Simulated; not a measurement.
# The cost of calculations on SiH5SeOF

SiH5SeOF has 9 atoms, and is taken here as neutral and with spin multiplicity 1. A run at the CCSD(T)/def2-TZVPP level (222 basis functions) needed 1.9 min, on 4 threads of a virtual AMD Turin.

Neighbour distances include: Si–F 1.60 Å, Si–O 1.63 Å, Se–H 1.47 Å, Si–H 1.47 to 1.48 Å. No bond of normal length joins SiH3OF and H2Se, which come within 2.72 Å. The geometry need not be a minimum. Single points, run with an electronic-structure code. Hardware for each run: 4 threads of a virtual AMD Turin.

| Method | Basis | Energy (hartree) | Correlation energy (hartree) | HOMO–LUMO gap (eV) | Wall time | Notes |
| --- | --- | --- | --- | --- | --- | --- |
| LDA | def2-TZVPP (222 functions) | −2863.51774 | – | – | 1.1 s |  |
| PBE-D4 | def2-TZVPP (222 functions) | −2868.62439 | – | – | 1.6 s |  |
| B97M-V | def2-TZVPP (222 functions) | −2868.74477 | – | – | 6.0 s |  |
| r²SCAN-D4 | def2-TZVPP (222 functions) | −2869.20126 | – | – | 3.4 s |  |
| HF | STO-3G (42 functions) | −2833.93913 | – | – | 0.30 s |  |
| B3LYP-D4 | def2-TZVPP (222 functions) | −2869.39114 | – | – | 3.0 s |  |
| PBE0-D4 | def2-TZVPP (222 functions) | −2868.73357 | – | 7.25 | 2.9 s |  |
| ωB97M-V | def2-TZVPP (222 functions) | −2869.10381 | – | – | 6.0 s |  |
| B2PLYP | def2-TZVPP (222 functions) | −2868.71760 | – | – | 3.8 s | 16 frozen orbitals |
| MP2 | def2-QZVPP (423 functions) | −2867.52988 | −1.26560 | – | 16 s | 16 frozen orbitals |
| RPA@PBE | def2-TZVPP (222 functions) | −2867.57111 | −1.43299 | – | 4.2 s | 16 frozen orbitals |
| CCSD(T) | def2-TZVPP (222 functions) | −2867.16452 | −0.96620 | – | 1.9 min | 16 frozen orbitals |

On like hardware and at like settings, B2PLYP/def2-TZVPP took about 2.3 times as long as PBE-D4/def2-TZVPP, RPA@PBE/def2-TZVPP about 2.6 times and CCSD(T)/def2-TZVPP about 72 times. No ratio to PBE-D4/def2-TZVPP is drawn for MP2/def2-QZVPP, since the runs differ in settings.

The CCSD(T)/def2-TZVPP run was launched with `dft run in.yaml --threads 4 --pin off --events-out ev --progress --plain --max-ram 9574MiB`.

Times are wall-clock times, each measured once on a host shared with other jobs, which makes it rough. The program was a development build of December 2026, and later builds may differ in speed. Unless noted, its times include a search for a lower state from other starts. Results belong to these settings; their convergence is not shown here.
